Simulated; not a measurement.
# What r²SCAN and CCSD(T) cost for C5H6N2S

C5H6N2S (SMILES C=Cc1cnn(S)c1) has 14 atoms, and is taken here as neutral and with spin multiplicity 1. A run at the CCSD(T)/def2-SVP level (146 basis functions) took 64 s, on 2 threads of an Arm Neoverse V2. Every run below took under five minutes.

Neighbour distances include: N–S 1.72 Å, N–N 1.35 Å, C–N 1.32 to 1.37 Å, C–C 1.34 to 1.46 Å. Single points, run with an electronic-structure code. Each run used 2 threads of an Arm Neoverse V2.

| Method | Basis | Energy (hartree) | Correlation energy (hartree) | Wall time | Notes |
| --- | --- | --- | --- | --- | --- |
| MP2 | def2-TZVPP (343 functions) | −700.68065 | −1.37143 | 20 s | 12 frozen orbitals |
| CCSD(T) | def2-SVP (146 functions) | −700.04516 | −1.21296 | 64 s | 12 frozen orbitals |

No ratio is drawn from the two times, since the runs differ in settings.

Another geometry was used too. Neighbour distances include: N–S 1.71 Å, N–N 1.33 Å, C–N 1.32 to 1.35 Å, C–C 1.33 to 1.45 Å. Single point, computed with an electronic-structure code. Settings: def2-SVP (146 functions); no search from other starts. r²SCAN-D4 took 3.9 s on 2 threads of an Arm Neoverse V2. Result: energy −701.21957 hartree, HOMO–LUMO gap 3.98 eV.

The CCSD(T)/def2-SVP run was launched with `dft run input.yaml --threads 2 --pin off --max-ram 5220MiB --events-out events.jsonl --progress --plain --runs-dir runs`.

Times are wall-clock times, each measured once on a host shared with other jobs, which makes it rough. The program was a development build of December 2026, and later builds may differ in speed. Unless noted, its times include a search for a lower state from other starts. Results belong to these settings; their convergence is not shown here.
